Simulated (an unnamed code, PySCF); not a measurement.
# C3H10Si: results and run times by method

C3H10Si (SMILES CCC[SiH3]) has 14 atoms, and is taken here as neutral and with spin multiplicity 1. A run at the CCSD(T)/def2-TZVPP level (275 basis functions) needed 3.0 min in the unnamed code, on 4 threads of an Arm Neoverse V1.

Neighbour distances: Si–C 1.88 Å, C–C 1.52 to 1.53 Å, Si–H 1.49 Å, C–H 1.09 to 1.10 Å. Single points, run with the unnamed code. Hardware for each run: 4 threads of an Arm Neoverse V1.

| Method | Basis | Energy (hartree) | Correlation energy (hartree) | HOMO–LUMO gap (eV) | Dipole (D) | Wall time | Notes |
| --- | --- | --- | --- | --- | --- | --- | --- |
| BLYP-D4 | def2-TZVPP (275 functions) | −409.81333 | – | 7.10 | – | 2.3 s |  |
| revPBE-D4 | def2-TZVPP (275 functions) | −409.80983 | – | 7.20 | – | 2.3 s |  |
| B97M-V | def2-TZVPP (275 functions) | −409.81134 | – | 7.67 | – | 11 s |  |
| r²SCAN-D4 | def2-TZVPP (275 functions) | −409.77651 | – | 7.95 | 0.95 | 6.0 s | also forces |
| HSE06-D4 | def2-TZVPP (275 functions) | −409.59767 | – | 8.44 | – | 3.5 s |  |
| PBE0-D4 | def2-TZVPP (275 functions) | −409.61324 | – | 9.21 | – | 3.2 s |  |
| r²SCAN0-D4 | def2-TZVPP (275 functions) | −409.76699 | – | 9.73 | – | 4.8 s |  |
| B2PLYP | def2-TZVPP (275 functions) | −409.63794 | – | – | – | 6.0 s | 8 frozen orbitals |
| MP2 | def2-QZVPP (541 functions) | −409.13787 | −0.70840 | – | – | 33 s | 8 frozen orbitals |
| RPA@PBE | def2-TZVPP (275 functions) | −409.55484 | −1.18505 | – | – | 6.0 s | 8 frozen orbitals |
| CCSD(T) | def2-TZVPP (275 functions) | −409.16670 | −0.75215 | – | – | 3.0 min | 8 frozen orbitals |

At the same numerical settings on the same kind of machine, B2PLYP/def2-TZVPP took about 2.6 times as long as BLYP-D4/def2-TZVPP, RPA@PBE/def2-TZVPP about 2.6 times and CCSD(T)/def2-TZVPP about 78 times. No ratio to BLYP-D4/def2-TZVPP is drawn for r²SCAN-D4/def2-TZVPP or MP2/def2-QZVPP, since the runs differ in settings.

Another geometry was used too. Neighbour distances: Si–C 1.89 Å, C–C 1.52 to 1.53 Å, Si–H 1.50 Å, C–H 1.10 to 1.11 Å. NMR calculations, computed with PySCF 2.14.0 (with in-house routines). Settings: pcSseg-2 (291 functions); density fitting. Hardware for each run: 1 thread of an Arm Neoverse V1.

| Method | Mean C shielding (ppm) | Mean H shielding (ppm) | HOMO–LUMO gap (eV) |
| --- | --- | --- | --- |
| PBE | 158.4 | 29.23 | 6.90 |
| B3LYP | 158.2 | 29.50 | 8.43 |

The CCSD(T)/def2-TZVPP run was launched with `dft run in.yaml --threads 4 --pin off --events-out ev --progress --plain --max-ram 10444MiB`.

Each time is the wall time of a single run on a shared host, where other jobs can slow it. The times of the unnamed code are those of a development build of December 2026. Unless noted, its times include a search for a lower state from other starts. Results belong to these settings; their convergence is not shown here.
